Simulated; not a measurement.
# Ti3O6: results and run times by method

Ti3O6 has 9 atoms, and is taken here as neutral and with spin multiplicity 1. A run at the PBE0-D4/def2-TZVPD level (384 basis functions) took 24 s, on 4 threads of an Arm Neoverse V1. Every run below took under a minute.

Neighbour distances: Ti–Ti 2.79 to 3.05 Å, Ti–O 1.63 to 2.06 Å. Single points, run with an electronic-structure code. Settings: def2-TZVPD (384 functions); no search from other starts. Each run used 4 threads of an Arm Neoverse V1.
- PBE-D4 (started from an earlier run): 13 s; energy −2999.32181 hartree, HOMO–LUMO gap 1.08 eV
- r²SCAN-D4 (started from an earlier run): 20 s; energy −3000.10380 hartree, HOMO–LUMO gap 1.50 eV
- PBE0-D4: 24 s; energy −2999.26412 hartree, HOMO–LUMO gap 3.16 eV

No ratio to PBE-D4 is drawn for r²SCAN-D4 or PBE0-D4, because of different settings or a start from an earlier run.

The PBE0-D4 run was launched with `dft run in.yaml --threads 4 --pin off --events-out ev --progress --plain --max-ram 6963MiB`.

Each time is the wall time of a single run on a host shared with other jobs, which makes it rough. The program was a development build of December 2026, and later builds may differ in speed. Results belong to these settings; their convergence is not shown here.
